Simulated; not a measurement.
Timings for C3H3AlSe: r²SCAN, CCSD(T) and more

C3H3AlSe has 8 atoms, and is taken here as neutral and with spin multiplicity 1. A run at the CCSD(T)/def2-SVP level (107 basis functions) finished in 20 s, on 2 threads of an Intel Xeon at 2.5 GHz (Skylake/Cascade Lake). Every run below took under a minute.

Neighbour distances include: Al–Se 2.37 Å, C–Se 2.00 Å, Al–C 1.93 to 2.20 Å, C–C 1.25 to 1.45 Å. Single points, computed with an electronic-structure code. Each one ran with 2 threads of an Intel Xeon at 2.5 GHz (Skylake/Cascade Lake).

Method   Basis                       Energy (hartree)  Correlation energy (hartree)  Wall time  Notes
MP2      def2-TZVPP (225 functions)  −2757.91963       −0.80310                      16 s       17 frozen orbitals
CCSD(T)  def2-SVP (107 functions)    −2757.32948       −0.72892                      20 s       17 frozen orbitals

No ratio is drawn from the two times, since the runs differ in settings.

Another geometry was used too. Neighbour distances include: Al–Se 2.39 Å, C–Se 2.05 Å, Al–C 1.97 to 2.19 Å, C–C 1.25 to 1.44 Å. Single point, run with an electronic-structure code. Settings: def2-SVP (107 functions); no search from other starts. r²SCAN-D4 took 3.3 s on 2 threads of an Intel Xeon at 2.5 GHz (Skylake/Cascade Lake). Result: energy −2759.49628 hartree, HOMO–LUMO gap 3.89 eV.

The CCSD(T)/def2-SVP run was launched with:
    dft run input.yaml --threads 2 --pin off --max-ram 4350MiB --events-out events.jsonl --progress --plain --runs-dir runs

Each time is the wall time of a single run on a shared host, where other jobs can slow it. The times of the program are those of a development build of December 2026. Unless noted, its times include a search for a lower state from other starts. Results belong to these settings; their convergence is not shown here.
